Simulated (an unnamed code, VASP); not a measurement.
# CuS: results and run times by method

The system is a crystal of composition CuS. A run at the r²SCAN level (4 atoms, 13×13×6 k mesh) took 11 min in VASP, with 1 MPI rank on an AMD EPYC 7R13 (Zen 3).

Starting cell: 12 atoms, space group P6_3/mmc, edges of 3.796, 3.796 and 16.360 Å, angles of 90°, 90° and 120°, 17.01 Å³ per atom. Relaxation of cell and atoms, run with the unnamed code. Settings: plane waves to 420 eV with PAW; a 12×12×4 k mesh; no spin polarisation; PBE. Result: relaxed volume 17.24 Å³/atom, no gap.

Another cell: 4 atoms, space group P6_3/mmc, edges of 3.343, 3.343 and 6.180 Å, angles of 90°, 90° and 120°, 14.95 Å³ per atom. Single point with forces, stress and field gradients, run with VASP 6.6.1. Settings: plane waves to 580 eV with PAW (Cu, S); a 13×13×6 k mesh; no spin polarisation. r²SCAN took 11 min with 1 MPI rank on an AMD EPYC 7R13 (Zen 3). Result: no gap, pressure −1.2 GPa.

The time of r²SCAN includes a first step with PBE, which took 1.9 min. A busy host probably lengthened the run of r²SCAN.

Each step of the r²SCAN run was launched with `mpirun -np 1 vasp_std > vasp.out`.

Each time is the wall time of a single run on a shared host, where other jobs can slow it. The unnamed code was a development build of December 2026. The results hold for the settings shown, and need not be converged.
